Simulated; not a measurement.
# What PBE and CCSD(T) cost for C2H7BFNO

C2H7BFNO (SMILES CNBOCF) has 13 atoms, and is taken here as neutral and with spin multiplicity 1. A run at the CCSD(T)/def2-TZVPP level (284 basis functions) took 2.9 min, on 4 threads of an Intel Xeon 6975P-C (Granite Rapids).

Neighbour distances include: C–F 1.39 Å, C–O 1.37 Å, C–N 1.44 Å, B–O 1.39 Å. Single points, run with an electronic-structure code. Hardware for each run: 4 threads of an Intel Xeon 6975P-C (Granite Rapids).

| Method | Basis | Energy (hartree) | Correlation energy (hartree) | HOMO–LUMO gap (eV) | Dipole (D) | Wall time | Notes |
| --- | --- | --- | --- | --- | --- | --- | --- |
| PBE-D4 | def2-TZVPP (284 functions) | −334.92295 | – | 6.01 | 1.93 | 1.8 s | also forces |
| r²SCAN-D4 | def2-TZVPP (284 functions) | −335.13560 | – | 6.70 | 1.93 | 2.8 s | also forces |
| B3LYP-D4 | def2-TZVPP (284 functions) | −335.33550 | – | 7.79 | 1.94 | 3.2 s | also forces |
| PBE0-D4 | def2-TZVPP (284 functions) | −334.94374 | – | 8.30 | – | 2.0 s |  |
| ωB97X-V | def2-TZVPP (284 functions) | −335.20603 | – | 12.69 | – | 4.2 s |  |
| B2PLYP | def2-TZVPP (284 functions) | −335.06621 | – | – | – | 3.8 s | 6 frozen orbitals |
| MP2 | def2-QZVPP (552 functions) | −334.70648 | −1.22360 | – | – | 22 s | 6 frozen orbitals |
| CCSD(T) | def2-TZVPP (284 functions) | −334.68459 | −1.21729 | – | – | 2.9 min | 6 frozen orbitals |

At the same numerical settings on the same kind of machine, r²SCAN-D4/def2-TZVPP took about 1.6 times as long as PBE-D4/def2-TZVPP, and B3LYP-D4/def2-TZVPP about 1.8 times. No ratio to PBE-D4/def2-TZVPP is drawn for the other higher levels, since the runs differ in settings.

The CCSD(T)/def2-TZVPP run was launched with `dft run in.yaml --threads 4 --pin off --events-out ev --progress --plain --max-ram 10444MiB`.

Each time is the wall time of a single run on a shared host, where other jobs can slow it. The times of the program are those of a development build of December 2026. Unless noted, its times include a search for a lower state from other starts. Results belong to these settings; their convergence is not shown here.
